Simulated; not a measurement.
# C2H7InO: results and run times by method

C2H7InO (SMILES CC=[O+][InH3-]) has 11 atoms, and is taken here as neutral and with spin multiplicity 1. A run at the r²SCAN-D4/def2-SVP level (103 basis functions) needed 2.2 s, on 2 threads of an Arm Neoverse V1. Every run below took under ten seconds.

Neighbour distances include: In–O 2.40 Å, C–O 1.21 Å, C–C 1.49 Å, In–H 1.69 to 1.71 Å. Single points, run with an electronic-structure code. Hardware for each run: 2 threads of an Arm Neoverse V1.

| Method | Basis | Energy (hartree) | Wall time | Notes |
| --- | --- | --- | --- | --- |
| r²SCAN-D4 | def2-SVP (103 functions) | −345.59108 | 2.2 s | no search from other starts; core potential |
| HF | STO-3G (49 functions) | −5835.56313 | 0.44 s |  |

No cost ratio is given, since the runs differ in settings.

The r²SCAN-D4/def2-SVP run was launched with `dft run input.yaml --threads 2 --pin off --max-ram 4350MiB --events-out events.jsonl --progress --plain --runs-dir runs`.

Times are wall-clock times, each measured once on a host shared with other jobs, which makes it rough. The program was a development build of December 2026, and later builds may differ in speed. Unless noted, its times include a search for a lower state from other starts. Results belong to these settings; their convergence is not shown here.
